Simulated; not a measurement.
# Timings for MgSiH3S: PBE, CCSD(T) and more

MgSiH3S has 6 atoms, and is taken here with a charge of +1 and with spin multiplicity 1. A run at the CCSD(T)/def2-TZVPP level (158 basis functions) finished in 3.7 min, on 4 threads of an AMD EPYC. Every run below took under five minutes.

Neighbour distances include: Si–S 2.23 Å, Mg–S 2.77 Å, Mg–Si 2.64 Å, S–H 1.34 Å. The geometry need not be a minimum. Single points with forces, run with an electronic-structure code. Settings: def2-TZVPP (158 functions). Each run used 4 threads of an AMD EPYC.
- PBE-D4: 6.0 s; energy −888.84984 hartree
- r²SCAN-D4: 9.0 s; energy −889.20762 hartree
- B3LYP-D4: 8.6 s; energy −889.36035 hartree
- PBE0-D4: 8.0 s; energy −888.92389 hartree, HOMO–LUMO gap 4.14 eV
- ωB97M-V: 18 s; energy −889.23012 hartree
- CCSD(T) (11 frozen orbitals): 3.7 min; energy −888.10893 hartree, correlation energy −0.54559 hartree

No ratio to PBE-D4 is drawn for the higher levels, because of possibly different loads on the hosts.

The CCSD(T) run was launched with `dft run in.yaml --threads 4 --pin off --events-out ev --progress --plain --max-ram 5222MiB`.

Times are wall-clock times, each measured once on a shared host, where other jobs can slow it. The times of the program are those of a development build of December 2026. Unless noted, its times include a search for a lower state from other starts. Results belong to these settings; their convergence is not shown here.
